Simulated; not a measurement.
# Timings for C3H3BClNS: r²SCAN, CCSD(T) and more

C3H3BClNS (SMILES Bc1ncsc1Cl) has 10 atoms, and is taken here as neutral and with spin multiplicity 1. A run at the CCSD(T)/def2-SVP level (121 basis functions) finished in 16 s, on 2 threads of an Intel Xeon at 2.7 GHz. Every run below took under a minute.

Neighbour distances include: C–Cl 1.70 Å, C–S 1.72 to 1.75 Å, C–N 1.29 to 1.38 Å, C–C 1.39 Å. Single points, computed with an electronic-structure code. Hardware for each run: 2 threads of an Intel Xeon at 2.7 GHz.
- MP2 (def2-TZVPP, 281 functions; 15 frozen orbitals): 12 s; energy −1052.69243 hartree, correlation energy −1.12678 hartree
- CCSD(T) (def2-SVP, 121 functions; 15 frozen orbitals): 16 s; energy −1052.02344 hartree, correlation energy −0.97777 hartree

No ratio is drawn from the two times, since the runs differ in settings.

Another geometry was used too. Neighbour distances include: C–Cl 1.69 Å, C–S 1.73 to 1.75 Å, C–N 1.27 to 1.37 Å, C–C 1.39 Å. Single point, run with an electronic-structure code. Settings: def2-SVP (121 functions); no search from other starts. r²SCAN-D4 took 2.5 s on 2 threads of an Intel Xeon at 2.7 GHz. Result: energy −1053.49928 hartree, HOMO–LUMO gap 3.81 eV.

The CCSD(T)/def2-SVP run was launched with `dft run input.yaml --threads 2 --pin off --max-ram 5220MiB --events-out events.jsonl --progress --plain --runs-dir runs`.

Each time is the wall time of a single run on a shared host, where other jobs can slow it. The times of the program are those of a development build of December 2026. Unless noted, its times include a search for a lower state from other starts. The results hold for the settings shown, and need not be converged.
